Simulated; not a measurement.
# How long does CCSD(T) take for GaNH4?

GaNH4 has 6 atoms, and is taken here with a charge of −1 and with spin multiplicity 2. A run at the CCSD(T)/def2-TZVPD level (127 basis functions) finished in 18 s, on 4 threads of an Arm Neoverse V2, building on an earlier run.

Neighbour distances: Ga–N 1.81 Å, Ga–H 1.55 Å, N–H 1.01 Å. Single points, computed with an electronic-structure code. Settings: def2-TZVPD (127 functions); unrestricted. Each one ran with 4 threads of an Arm Neoverse V2.

| Method | Energy (hartree) | Correlation energy (hartree) | Wall time | Notes |
| --- | --- | --- | --- | --- |
| PBE-D4 | −1981.64731 | – | 2.4 s | no search from other starts; started from an earlier run |
| r²SCAN-D4 | −1981.97010 | – | 2.5 s | no search from other starts; started from an earlier run |
| PBE0-D4 | −1981.69107 | – | 3.3 s |  |
| CCSD(T) | −1980.50287 | −0.50028 | 18 s | 10 frozen orbitals; no search from other starts; started from an earlier run |

No ratio to PBE-D4 is drawn for r²SCAN-D4, PBE0-D4 or CCSD(T), because of different settings or a start from an earlier run. The highest filled level lies above zero in at least one run, where the extra charge is then held only by the finite basis.

The CCSD(T) run was launched with `dft run in.yaml --threads 4 --pin off --events-out ev --progress --plain --max-ram 3916MiB`.

Each time is the wall time of a single run on a shared host, where other jobs can slow it. The program was a development build of December 2026, and later builds may differ in speed. Unless noted, its times include a search for a lower state from other starts. The results hold for the settings shown, and need not be converged.
